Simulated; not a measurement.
# What PBE and CCSD(T) cost for Si2H3Cl

Si2H3Cl has 6 atoms, and is taken here as neutral and with spin multiplicity 1. A run at the CCSD(T)/def2-TZVPP level (168 basis functions) finished in 24 s, on 2 threads of an Arm Neoverse V1. Every run below took under a minute.

Neighbour distances: Si–Cl 2.07 Å, Si–Si 2.37 Å, Si–H 1.49 to 1.53 Å. Single points, run with an electronic-structure code. Settings: def2-TZVPP (168 functions). Each one ran with 2 threads of an Arm Neoverse V1.
- PBE-D4: 2.2 s; energy −1040.50773 hartree
- r²SCAN-D4: 4.1 s; energy −1040.90499 hartree
- B3LYP-D4: 3.4 s; energy −1041.06226 hartree
- PBE0-D4: 3.0 s; energy −1040.60017 hartree, HOMO–LUMO gap 3.30 eV
- ωB97M-V: 11 s; energy −1040.92441 hartree
- CCSD(T) (15 frozen orbitals): 24 s; energy −1039.60831 hartree, correlation energy −0.48424 hartree

At the same numerical settings on the same kind of machine, ωB97M-V took about 2.6 times as long as r²SCAN-D4, and CCSD(T) about 5.8 times.

The CCSD(T) run was launched with `dft run in.yaml --threads 2 --pin off --events-out ev --progress --plain --max-ram 4352MiB`.

Times are wall-clock times, each measured once on a shared host, where other jobs can slow it. The program was a development build of December 2026, and later builds may differ in speed. Unless noted, its times include a search for a lower state from other starts. Results belong to these settings; their convergence is not shown here.
